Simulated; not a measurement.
# C3H6N2Si2: results and run times by method

C3H6N2Si2 (SMILES C#CN([SiH3])[SiH2]C#N) has 13 atoms, and is taken here as neutral and with spin multiplicity 1. A run at the CCSD(T)/def2-SVP level (136 basis functions) finished in 50 s, on 2 threads of an Intel Xeon at 2.5 GHz (Skylake/Cascade Lake). Every run below took under a minute.

Neighbour distances include: Si–N 1.76 to 1.79 Å, Si–C 1.86 Å, C–N 1.16 to 1.36 Å, C–C 1.21 Å. Single points, computed with an electronic-structure code. Hardware for each run: 2 threads of an Intel Xeon at 2.5 GHz (Skylake/Cascade Lake).
- MP2 (def2-TZVPP, 323 functions; 15 frozen orbitals): 37 s; energy −805.02760 hartree, correlation energy −1.08182 hartree
- CCSD(T) (def2-SVP, 136 functions; 15 frozen orbitals): 50 s; energy −804.44840 hartree, correlation energy −0.97252 hartree

No ratio is drawn from the two times, since the runs differ in settings.

Another geometry was used too. Neighbour distances include: Si–N 1.74 to 1.76 Å, Si–C 1.87 Å, C–N 1.14 to 1.34 Å, C–C 1.20 Å. Single point, run with an electronic-structure code. Settings: def2-SVP (136 functions); no search from other starts. r²SCAN-D4 took 6.3 s on 2 threads of an Intel Xeon at 2.5 GHz (Skylake/Cascade Lake). Result: energy −805.81704 hartree, HOMO–LUMO gap 4.34 eV.

The CCSD(T)/def2-SVP run was launched with `dft run input.yaml --threads 2 --pin off --max-ram 5220MiB --events-out events.jsonl --progress --plain --runs-dir runs`.

Times are wall-clock times, each measured once on a host shared with other jobs, which makes it rough. The times of the program are those of a development build of December 2026. Unless noted, its times include a search for a lower state from other starts. The results hold for the settings shown, and need not be converged.
